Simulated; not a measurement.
# What PBE and r²SCAN cost for ErN

The system is a crystal of composition ErN. A run at the r²SCAN+U level (4 atoms, 6×6×6 k mesh) needed 5.0 min, on 2 threads of an Intel Xeon 6975P-C (Granite Rapids). Every run below took under ten minutes.

Cell: 4 atoms, space group Cmcm, edges of 4.769, 4.769 and 3.327 Å, angles of 90°, 90° and 138.5°, 12.52 Å³ per atom. Single points with forces and stress, run with an electronic-structure code. Settings: spin-polarised.
- PBE (plane waves to 420 eV with PAW; 8×8×8 mesh): 58 s on 2 threads of an Arm Neoverse V2; no gap, pressure 14.9 GPa, net moment 5.03 μB
- r²SCAN+U (plane waves to 500 eV with PAW; 6×6×6 mesh; U = 8 eV on Er): 5.0 min on 2 threads of an Intel Xeon 6975P-C (Granite Rapids); no gap, pressure 17.2 GPa, net moment 6.20 μB

No cost ratio is given, since the runs differ in hardware and settings.

The r²SCAN+U run was launched with `dft run input.yaml --threads 2 --pin off --max-ram 5632MiB --backend cpu --events-out ev --progress --plain --runs-dir out`.

Times are wall-clock times, each measured once on a host shared with other jobs, which makes it rough. The program was a development build of December 2026, and later builds may differ in speed. With spin, its times can include a search for a lower state. Some runs may not have reached the lowest state. The results hold for the settings shown, and need not be converged.
